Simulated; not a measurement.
# GeH2BrF at 11 levels of theory: results, times and hardware

GeH2BrF (SMILES FBr.[GeH2]) has 5 atoms, and is taken here as neutral and with spin multiplicity 1. A run at the CCSD(T)/6-31G* level (89 basis functions) took 27 s, on 1 thread of an Intel Xeon at 2.5 GHz (Skylake/Cascade Lake). Every run below took under a minute.

Neighbour distances: Br–F 1.80 Å, Ge–H 1.59 Å. No bond of normal length joins BrF and GeH2, which come within 3.21 Å. Single points, run with an electronic-structure code. Settings: 6-31G* (89 functions). Each one ran with 1 thread of an Intel Xeon at 2.5 GHz (Skylake/Cascade Lake).

| Method | Energy (hartree) | Correlation energy (hartree) | Wall time | Notes |
| --- | --- | --- | --- | --- |
| PBE | −4750.69422 | – | 2.8 s |  |
| SVWN5 | −4744.14299 | – | 3.9 s |  |
| B97M-V | −4750.58308 | – | 15 s |  |
| HF | −4747.64551 | – | 5.7 s |  |
| B3LYP-D4 | −4751.56984 | – | 7.8 s |  |
| ωB97M-V | −4751.19356 | – | 24 s |  |
| ωB97X | −4751.53466 | – | 16 s |  |
| B2PLYP | −4750.64184 | – | 9.6 s | 19 frozen orbitals |
| MP2 | −4748.33070 | −0.68519 | 7.2 s | 19 frozen orbitals |
| RPA@PBE | −4748.58339 | −0.99022 | 7.8 s | 19 frozen orbitals |
| CCSD(T) | −4748.35303 | −0.70752 | 27 s | 19 frozen orbitals |

With matching settings and hardware, B2PLYP took about 3.5 times as long as PBE, MP2 about 2.6 times and RPA@PBE about 2.8 times. No ratio to PBE is drawn for CCSD(T), since the runs differ in settings. MP2 gives 97 % of the correlation energy of CCSD(T). A busy host probably lengthened the run of SVWN5.

The CCSD(T) run was launched with `dft run job.yaml --threads 1 --pin off --max-ram 2610MiB --events-out events.jsonl --progress --plain --runs-dir runs`.

Each time is the wall time of a single run on a shared host, where other jobs can slow it. The times of the program are those of a development build of December 2026. Unless noted, its times include a search for a lower state from other starts. The results hold for the settings shown, and need not be converged.
